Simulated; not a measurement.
What PBE and PBE0 cost for Co4Si

Co4Si has 5 atoms, and is taken here as neutral and with spin multiplicity 7, which need not be its ground state. A run at the PBE0-D4/def2-TZVP level (217 basis functions) took 2.9 min, on 4 threads of an Arm Neoverse V2, building on an earlier run. Every run below took under five minutes.

Neighbour distances: Co–Co 2.18 to 2.33 Å, Co–Si 2.22 to 2.43 Å. Single points, run with an electronic-structure code. Settings: def2-TZVP (217 functions); unrestricted; no search from other starts; started from an earlier run. Each one ran with 4 threads of an Arm Neoverse V2.

Method     Energy (hartree)  Wall time
PBE-D4     −5819.65094       35 s
r²SCAN-D4  −5820.56652       1.8 min
PBE0-D4    −5819.51875       2.9 min

No ratio to PBE-D4 is drawn for r²SCAN-D4 or PBE0-D4, because of a start from an earlier run. ⟨S²⟩ of the unrestricted determinant reaches 13.06, against 12.00 for a pure spin state.

The PBE0-D4 run was launched with:
    dft run in.yaml --threads 4 --pin off --events-out ev --progress --plain --max-ram 4787MiB

Times are wall-clock times, each measured once on a shared host, where other jobs can slow it. The times of the program are those of a development build of December 2026. The results hold for the settings shown, and need not be converged.
